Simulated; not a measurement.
# What HF and r²SCAN cost for C2H3BrLi

C2H3BrLi has 7 atoms, and is taken here with a charge of −1 and with spin multiplicity 1. A run at the r²SCAN-D4/def2-SVPD level (117 basis functions) took 2.3 s, on 2 threads of an Arm Neoverse V2.

Neighbour distances include: C–Br 1.73 to 1.80 Å, Li–Br 2.49 Å, Li–C 2.20 Å, C–H 1.10 Å. No bond of normal length joins C2H2BrLi and H, which come within 2.33 Å. Single points, run with an electronic-structure code. Each one ran with 2 threads of an Arm Neoverse V2.

| Method | Basis | Energy (hartree) | Wall time | Notes |
| --- | --- | --- | --- | --- |
| r²SCAN-D4 | def2-SVPD (117 functions) | −2658.84065 | 2.3 s | no search from other starts |
| HF | STO-3G (36 functions) | −2627.70417 | 0.30 s |  |

No cost ratio is given, since the runs differ in settings.

The r²SCAN-D4/def2-SVPD run was launched with `dft run input.yaml --threads 2 --pin off --max-ram 4350MiB --events-out events.jsonl --progress --plain --runs-dir runs`.

Times are wall-clock times, each measured once on a shared host, where other jobs can slow it. The program was a development build of December 2026, and later builds may differ in speed. Unless noted, its times include a search for a lower state from other starts. Results belong to these settings; their convergence is not shown here.
